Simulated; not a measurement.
# SiHO2F: results and run times by method

SiHO2F (SMILES O=[Si](O)F) has 5 atoms, and is taken here as neutral and with spin multiplicity 3, which need not be its ground state. A run at the PBE0/def2-TZVPD level (172 basis functions) took 51 s, on 1 thread of an Intel Xeon at 2.5 GHz (Skylake/Cascade Lake). Every run below took under a minute.

Neighbour distances: Si–F 1.59 Å, Si–O 1.52 to 1.63 Å, O–H 0.97 Å. Single point, computed with an electronic-structure code. Settings: def2-TZVPD (172 functions); unrestricted. PBE0 took 51 s on 1 thread of an Intel Xeon at 2.5 GHz (Skylake/Cascade Lake). Result: energy −540.07741 hartree.

Another geometry was used too. Neighbour distances: Si–F 1.58 Å, Si–O 1.50 to 1.60 Å, O–H 0.95 Å. Single point, run with an electronic-structure code. Settings: def2-SVP (65 functions); unrestricted; no search from other starts. r²SCAN-D4 took 7.5 s on 1 thread of an Intel Xeon at 2.5 GHz (Skylake/Cascade Lake). Result: energy −539.85856 hartree.

The PBE0/def2-TZVPD run was launched with `dft run input.yaml --threads 1 --pin off --max-ram 2610MiB --events-out events.jsonl --progress --plain --runs-dir runs`.

Times are wall-clock times, each measured once on a host shared with other jobs, which makes it rough. The program was a development build of December 2026, and later builds may differ in speed. Unless noted, its times include a search for a lower state from other starts. Results belong to these settings; their convergence is not shown here.
